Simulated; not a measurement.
# The cost of calculations on C4H6ClNSi

C4H6ClNSi (SMILES N[Si]1(Cl)C=CC=C1) has 13 atoms, and is taken here as neutral and with spin multiplicity 1. A run at the CCSD(T)/def2-SVP level (136 basis functions) finished in 16 s, on 2 threads of an Intel Xeon 6975P-C (Granite Rapids). Every run below took under a minute.

Neighbour distances include: Si–Cl 2.08 Å, Si–N 1.71 Å, Si–C 1.87 to 1.88 Å, C–C 1.35 to 1.49 Å. Single points, computed with an electronic-structure code. Each one ran with 2 threads of an Intel Xeon 6975P-C (Granite Rapids).

| Method | Basis | Energy (hartree) | Correlation energy (hartree) | Wall time | Notes |
| --- | --- | --- | --- | --- | --- |
| MP2 | def2-TZVPP (323 functions) | −959.15588 | −1.14093 | 13 s | 15 frozen orbitals |
| CCSD(T) | def2-SVP (136 functions) | −958.51169 | −1.00022 | 16 s | 15 frozen orbitals |

No cost ratio is given, since the runs differ in settings.

Another geometry was used too. Neighbour distances include: Si–Cl 2.02 Å, Si–N 1.72 Å, Si–C 1.89 to 1.90 Å, C–C 1.34 to 1.46 Å. Single point, computed with an electronic-structure code. Settings: def2-SVP (136 functions); no search from other starts. r²SCAN-D4 took 2.1 s on 2 threads of an Intel Xeon 6975P-C (Granite Rapids). Result: energy −959.96090 hartree, HOMO–LUMO gap 3.27 eV.

The CCSD(T)/def2-SVP run was launched with `dft run input.yaml --threads 2 --pin off --max-ram 5220MiB --events-out events.jsonl --progress --plain --runs-dir runs`.

Times are wall-clock times, each measured once on a host shared with other jobs, which makes it rough. The program was a development build of December 2026, and later builds may differ in speed. Unless noted, its times include a search for a lower state from other starts. The results hold for the settings shown, and need not be converged.
